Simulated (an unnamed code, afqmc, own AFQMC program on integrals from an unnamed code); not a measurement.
How long does CCSDT(Q) take for Al2H?

Al2H has 3 atoms, and is taken here with a charge of +1 and with spin multiplicity 1. A run at the CCSDT(Q)/cc-pVTZ level (82 basis functions) took 33 s in the unnamed code, on 1 thread of an AMD EPYC.

Neighbour distances: Al–Al 2.68 Å, Al–H 1.62 Å. Single points, run with the unnamed code.

Method    Basis                        Energy (hartree)  Correlation energy (hartree)  Wall time  Hardware                                           Notes
PBE       cc-pVTZ (82 functions)       −484.88051        –                             11 s       1 thread, AMD EPYC                                 unrestricted
r²SCAN    cc-pVTZ (82 functions)       −485.08739        –                             22 s       1 thread, AMD EPYC                                 unrestricted; also forces
HF        cc-pVTZ (82 functions)       −484.15527        –                             6.5 s      1 thread, AMD EPYC                                 unrestricted
B3LYP     cc-pVTZ (82 functions)       −485.20291        –                             3.2 s      1 thread, AMD EPYC                                 unrestricted
PBE0      cc-pVTZ (82 functions)       −484.92521        –                             6.5 s      1 thread, AMD EPYC                                 unrestricted; also forces
r²SCAN0   cc-pVTZ (82 functions)       −485.08112        –                             21 s       1 thread, AMD EPYC                                 unrestricted
B2PLYP    cc-pVTZ (82 functions)       −484.92676        –                             10 s       1 thread, AMD EPYC                                 10 frozen orbitals; unrestricted
MP2       6-31++G** (52 functions)     −484.18684        −0.07385                      2.1 s      1 thread, AMD EPYC                                 10 frozen orbitals; unrestricted
RPA@PBE   cc-pVTZ (82 functions)       −484.37486        −0.23760                      15 s       1 thread, AMD EPYC                                 10 frozen orbitals; unrestricted
CCSD(T)   cc-pVTZ (82 functions)       −484.28542        −0.13224                      7.5 s      1 thread, AMD EPYC                                 10 frozen orbitals; also forces
CCSD(T)   def2-QZVPPD (185 functions)  −484.29412        −0.13659                      2.7 s      1 × NVIDIA H100 + 1 thread, AMD EPYC 7R13 (Zen 3)  10 frozen orbitals
CCSDT(Q)  cc-pVTZ (82 functions)       −484.28642        −0.13325                      33 s       1 thread, AMD EPYC                                 10 frozen orbitals
CCSDTQ    6-31G (28 functions)         −484.17387        −0.08025                      1.5 s      1 thread, Arm Neoverse V1                          10 frozen orbitals
full CI   6-31G (28 functions)         −484.17387        –                             1.2 s      1 thread, Arm Neoverse V1                          10 frozen orbitals

On like hardware and at like settings, full CI/6-31G took about 0.83 times as long as CCSDTQ/6-31G. A ratio under one can come from fewer iterations or a quieter host. ⟨S²⟩ of the unrestricted determinant reaches 0.40, against 0.00 for a pure spin state. CCSDT(Q)/cc-pVTZ lies 1.00 millihartree below CCSD(T)/cc-pVTZ.

The geometry is the same as above. Single points, run with afqmc (an in-house AFQMC program). Settings: unrestricted; 6 correlated electrons; integrals made beforehand.

Method      Basis                       Energy (hartree)  Hardware                                            Notes
AFQMC/CISD  6-31G (28 functions)        −484.17360        1 thread, Arm Neoverse V1                           phaseless, with the CISD trial state; statistical error 0.09 millihartree
AFQMC/CISD  aug-cc-pVDZ (63 functions)  −484.26148        1 × NVIDIA H100 + 2 threads, AMD EPYC 7R13 (Zen 3)  phaseless, with the CISD trial state; statistical error 0.10 millihartree

The CCSDT(Q)/cc-pVTZ run was launched with:
    dft run in.yaml --threads 1 --pin off --events-out ev --progress --plain --max-ram 2393MiB

Times are wall-clock times, each measured once on a host shared with other jobs, which makes it rough. Other jobs may have used the GPU too. The times of the unnamed code are those of a development build of December 2026. Unless noted, its times include a search for a lower state from other starts. Results belong to these settings; their convergence is not shown here.
